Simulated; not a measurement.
# C4H8S at 3 levels of theory: results, times and hardware

C4H8S (SMILES C1CCSC1) has 13 atoms, and is taken here as neutral and with spin multiplicity 3, which need not be its ground state. A run at the CCSD/6-31++G** level (142 basis functions) needed 2.7 min, on 4 threads of an Arm Neoverse V2. Every run below took under five minutes.

Neighbour distances: C–S 1.82 Å, C–C 1.52 Å, C–H 1.09 Å. Single points, run with an electronic-structure code. Settings: unrestricted. Each one ran with 4 threads of an Arm Neoverse V2.
- B97 (def2-SVPD, 171 functions; no search from other starts; density fitting): 20 s; energy −554.92402 hartree
- r²SCANh-D3(BJ)-ATM (cc-pVTZ, 266 functions; no search from other starts): 8.5 s; energy −555.20079 hartree
- CCSD (6-31++G**, 142 functions; 9 frozen orbitals; density fitting): 2.7 min; energy −554.23302 hartree, correlation energy −0.75399 hartree

No ratio to B97/def2-SVPD is drawn for CCSD/6-31++G**, since the runs differ in settings.

The CCSD/6-31++G** run was launched with `dft run in.yaml --threads 4 --pin off --events-out ev --progress --plain --max-ram 10444MiB`.

Each time is the wall time of a single run on a shared host, where other jobs can slow it. The program was a development build of December 2026, and later builds may differ in speed. Unless noted, its times include a search for a lower state from other starts. The results hold for the settings shown, and need not be converged.
